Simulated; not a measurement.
# CHAgO2 at 4 levels of theory: results, times and hardware

CHAgO2 has 5 atoms, and is taken here with a charge of +1 and with spin multiplicity 2. A run at the CCSD(T)/def2-TZVPP level (163 basis functions) finished in 3.7 min, on 4 threads of an AMD EPYC 7B13 (Zen 3), building on an earlier run. Every run below took under five minutes.

Neighbour distances: Ag–O 1.97 Å, Ag–C 1.97 Å, C–O 1.13 Å, O–H 0.96 Å. Single points, run with an electronic-structure code. Settings: unrestricted; no search from other starts; core potential; started from an earlier run. Hardware for each run: 4 threads of an AMD EPYC 7B13 (Zen 3).

| Method | Basis | Energy (hartree) | Correlation energy (hartree) | Wall time | Notes |
| --- | --- | --- | --- | --- | --- |
| PBE-D4 | def2-TZVP (139 functions) | −335.70929 | – | 2.5 s |  |
| r²SCAN-D4 | def2-TZVP (139 functions) | −335.85322 | – | 4.9 s |  |
| PBE0-D4 | def2-TZVP (139 functions) | −335.68063 | – | 3.3 s |  |
| CCSD(T) | def2-TZVPP (163 functions) | −335.35578 | −1.25671 | 3.7 min | 3 frozen orbitals |

No ratio to PBE-D4/def2-TZVP is drawn for r²SCAN-D4/def2-TZVP, PBE0-D4/def2-TZVP or CCSD(T)/def2-TZVPP, because of different settings or a start from an earlier run.

The CCSD(T)/def2-TZVPP run was launched with `dft run in.yaml --threads 4 --pin off --events-out ev --progress --plain --max-ram 3916MiB`.

Each time is the wall time of a single run on a host shared with other jobs, which makes it rough. The times of the program are those of a development build of December 2026. Results belong to these settings; their convergence is not shown here.
